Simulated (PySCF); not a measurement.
How long does B3LYP take for C5H12O2Si?

C5H12O2Si (SMILES CC[SiH]1OCCCO1) has 20 atoms, and is taken here as neutral and with spin multiplicity 1. A TDDFT calculation at the B3LYP/def2-SVPD level (266 basis functions) took 73 s in PySCF, on 1 thread of an AMD EPYC 7R43 (Zen 3). Every run below took under five minutes.

Neighbour distances include: Si–O 1.64 Å, Si–C 1.89 Å, C–O 1.40 Å, C–C 1.52 to 1.53 Å. NMR calculation with field gradients, run with PySCF 2.14.0 (with in-house routines). Settings: pcSseg-1 (203 functions); density fitting. PBE0 took 62 s on 1 thread of an Arm Neoverse N1. Result: mean C shielding 149.2 ppm, mean H shielding 29.23 ppm, HOMO–LUMO gap 8.89 eV.

Another geometry was used too. Neighbour distances include: Si–O 1.67 Å, Si–C 1.86 Å, C–O 1.41 Å, C–C 1.52 to 1.53 Å. TDDFT calculation with polarisability, run with PySCF 2.14.0 (with in-house routines). Settings: def2-SVPD (266 functions); density fitting; continuum solvent, acetonitrile. B3LYP (6 singlets) took 73 s on 1 thread of an AMD EPYC 7R43 (Zen 3). Result: lowest singlet excitation 7.09 eV, HOMO–LUMO gap 7.93 eV.

Times are wall-clock times, each measured once on a shared host, where other jobs can slow it. Results belong to these settings; their convergence is not shown here.
